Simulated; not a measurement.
# The cost of calculations on MgPtH3

MgPtH3 has 5 atoms, and is taken here with a charge of −1 and with spin multiplicity 3, which need not be its ground state. A run at the B2PLYP/def2-TZVPPD level finished in 15 s, on 4 threads of an Intel Xeon at 2.5 GHz (Skylake/Cascade Lake).

Neighbour distances: Mg–Pt 2.44 Å, Pt–H 1.62 to 1.69 Å. Single points, computed with an electronic-structure code. Settings: def2-TZVPPD; unrestricted; core potential. Hardware for each run: 4 threads of an Intel Xeon at 2.5 GHz (Skylake/Cascade Lake).
- PBE-D4: 11 s; energy −321.17260 hartree
- r²SCAN-D4: 15 s; energy −321.27601 hartree
- B3LYP-D4: 13 s; energy −321.32074 hartree
- PBE0-D4: 9.5 s; energy −321.13114 hartree
- ωB97M-V: 36 s; energy −321.10554 hartree
- B2PLYP (1 frozen orbital): 15 s; energy −321.02903 hartree

No ratio to PBE-D4 is drawn for the higher levels, because of searches for a lower state.

The B2PLYP run was launched with `dft run input.yaml --threads 4 --pin off --max-ram 10240MiB --backend cpu --events-out ev --progress --plain --runs-dir out`.

Each time is the wall time of a single run on a shared host, where other jobs can slow it. The times of the program are those of a development build of December 2026. Unless noted, its times include a search for a lower state from other starts. The results hold for the settings shown, and need not be converged.
